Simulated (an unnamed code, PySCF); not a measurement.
The cost of calculations on C2H9BNP

C2H9BNP (SMILES CN=C[BH2-][PH3+]) has 14 atoms, and is taken here as neutral and with spin multiplicity 1. A run at the MP2/def2-TZVPP level (292 basis functions) finished in 5.1 s in the unnamed code, on 2 threads of an Intel Xeon 6975P-C (Granite Rapids).

Neighbour distances include: B–P 1.98 Å, C–N 1.28 to 1.45 Å, B–C 1.60 Å, P–H 1.41 to 1.42 Å. Single points, computed with the unnamed code. Each run used 2 threads of an Intel Xeon 6975P-C (Granite Rapids).

Method   Basis                       Energy (hartree)  Correlation energy (hartree)  Wall time  Notes
MP2      def2-TZVPP (292 functions)  −501.70616        −0.83113                      5.1 s      9 frozen orbitals
CCSD(T)  def2-SVP (119 functions)    −501.34607        −0.76805                      5.1 s      9 frozen orbitals

No ratio is drawn from the two times, since the runs differ in settings.

Another geometry was used too. Neighbour distances include: B–P 1.95 Å, C–N 1.28 to 1.44 Å, B–C 1.59 Å, P–H 1.41 to 1.42 Å. NMR calculation with field gradients, computed with PySCF 2.14.0 (with in-house routines). Settings: pcSseg-2 (313 functions); density fitting; PBE0. Result: mean C shielding 54.9 ppm, mean H shielding 27.21 ppm, HOMO–LUMO gap 7.06 eV.

The MP2/def2-TZVPP run was launched with:
    dft run input.yaml --threads 2 --pin off --max-ram 4350MiB --events-out events.jsonl --progress --plain --runs-dir runs

Times are wall-clock times, each measured once on a host shared with other jobs, which makes it rough. The times of the unnamed code are those of a development build of December 2026. Unless noted, its times include a search for a lower state from other starts. The results hold for the settings shown, and need not be converged.
